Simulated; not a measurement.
# What PBE and r²SCAN cost for Si23H4O48

The system is a supercell of composition Si23H4O48. A relaxation of the atoms at the r²SCAN level (75 atoms, 1×1×1 k mesh) finished in 2.7 min, on 8 threads of an Intel Xeon Platinum 8259CL (Cascade Lake). Every run below took under five minutes.

Starting cell: 75 atoms, edges of 9.832, 9.832 and 10.818 Å, angles of 90°, 90° and 120°, 12.07 Å³ per atom. Relaxations of the atoms, computed with an electronic-structure code. Settings: a 1×1×1 k mesh; no spin polarisation.
- PBE (plane waves to 420 eV with PAW): 69 s on 8 threads of an Intel Xeon Platinum 8488C (Sapphire Rapids); gap 5.71 eV
- r²SCAN (plane waves to 500 eV with PAW): 2.7 min on 8 threads of an Intel Xeon Platinum 8259CL (Cascade Lake); gap 6.50 eV

No ratio is drawn from the two times, since the runs differ in hardware and settings.

The r²SCAN run was launched with `dft run input.yaml --threads 8 --pin off --max-ram 18432MiB --backend cpu --events-out ev --progress --plain --runs-dir out`.

Each time is the wall time of a single run on a host shared with other jobs, which makes it rough. The times of the program are those of a development build of December 2026. Gaps lie between the cell's highest filled and lowest empty level on the k mesh. The 1×1×1 mesh is coarse, and a denser one would cost more. Results belong to these settings; their convergence is not shown here.
